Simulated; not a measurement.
# The cost of calculations on Cu2N4H8

Cu2N4H8 has 14 atoms, and is taken here with a charge of −1 and with spin multiplicity 4, which need not be its ground state. A run at the PBE0-D4/def2-TZVPD level (316 basis functions) needed 25 s, on 4 threads of an Intel Xeon at 2.8 GHz. Every run below took under a minute.

Neighbour distances: Cu–Cu 2.95 Å, Cu–N 1.82 to 2.00 Å, N–H 1.03 Å. Single points, computed with an electronic-structure code. Settings: def2-TZVPD (316 functions); unrestricted; no search from other starts. Each run used 4 threads of an Intel Xeon at 2.8 GHz.
- PBE-D4 (started from an earlier run): 11 s; energy −3504.26941 hartree
- r²SCAN-D4 (started from an earlier run): 19 s; energy −3504.86416 hartree
- PBE0-D4: 25 s; energy −3504.24586 hartree

No ratio to PBE-D4 is drawn for r²SCAN-D4 or PBE0-D4, because of different settings or a start from an earlier run. The highest filled level lies above zero in at least one run, where the extra charge is then held only by the finite basis.

The PBE0-D4 run was launched with `dft run in.yaml --threads 4 --pin off --events-out ev --progress --plain --max-ram 4787MiB`.

Each time is the wall time of a single run on a shared host, where other jobs can slow it. The times of the program are those of a development build of December 2026. Results belong to these settings; their convergence is not shown here.
